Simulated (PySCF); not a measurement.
# C5H12O2: results and run times by method

C5H12O2 (SMILES CCCOCOC) has 19 atoms, and is taken here as neutral and with spin multiplicity 1. A run at the PBE0/def2-TZVP level (289 basis functions) took 65 s in PySCF, on 1 thread of an AMD EPYC. Every run below took under five minutes.

Neighbour distances: C–O 1.39 to 1.41 Å, C–C 1.51 to 1.52 Å, C–H 1.10 to 1.11 Å. Single points, computed with PySCF 2.14.0 (with in-house routines). Settings: density fitting; continuum solvent, chloroform. Each run used 1 thread of an AMD EPYC.

| Method | Basis | Energy (hartree) | HOMO–LUMO gap (eV) | Dipole (D) | Wall time |
| --- | --- | --- | --- | --- | --- |
| r²SCAN | 6-311G** (198 functions) | −348.07843 | 7.87 | 0.36 | 33 s |
| PBE0 | def2-TZVP (289 functions) | −347.91653 | 9.17 | 0.39 | 65 s |

No ratio is drawn from the two times, since the runs differ in settings.

Each time is the wall time of a single run on a host shared with other jobs, which makes it rough. Results belong to these settings; their convergence is not shown here.
